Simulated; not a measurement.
# ZnSiNH4O at 4 levels of theory: results, times and hardware

ZnSiNH4O (SMILES [NH2+]=[SiH][O][ZnH]) has 8 atoms, and is taken here with a charge of +1 and with spin multiplicity 1. A run at the CCSD(T)/def2-SVP level (97 basis functions) finished in 4.5 s, on 2 threads of an Intel Xeon 6975P-C (Granite Rapids). Every run below took under ten seconds.

Neighbour distances include: Zn–O 1.84 Å, Si–O 1.56 Å, Si–N 1.65 Å, Zn–H 1.51 Å. Single points, computed with an electronic-structure code. Hardware for each run: 2 threads of an Intel Xeon 6975P-C (Granite Rapids).
- PBE0 (def2-TZVPD, 207 functions; also forces): 3.9 s; energy −2200.65316 hartree, HOMO–LUMO gap 7.32 eV
- MP2 (def2-TZVPP, 224 functions; 12 frozen orbitals): 2.8 s; energy −2199.69493 hartree, correlation energy −1.37841 hartree
- CCSD(T) (def2-SVP, 97 functions; 12 frozen orbitals): 4.5 s; energy −2198.62419 hartree, correlation energy −0.82410 hartree

No ratio to PBE0/def2-TZVPD is drawn for MP2/def2-TZVPP or CCSD(T)/def2-SVP, since the runs differ in settings.

Another geometry was used too. Neighbour distances include: Zn–O 1.84 Å, Si–O 1.55 Å, Si–N 1.68 Å, Zn–H 1.45 Å. Single point, computed with an electronic-structure code. Settings: def2-SVP (97 functions); no search from other starts. r²SCAN-D4 took 0.86 s on 2 threads of an Intel Xeon 6975P-C (Granite Rapids). Result: energy −2200.53704 hartree.

The CCSD(T)/def2-SVP run was launched with `dft run input.yaml --threads 2 --pin off --max-ram 4350MiB --events-out events.jsonl --progress --plain --runs-dir runs`.

Times are wall-clock times, each measured once on a shared host, where other jobs can slow it. The times of the program are those of a development build of December 2026. Unless noted, its times include a search for a lower state from other starts. Results belong to these settings; their convergence is not shown here.
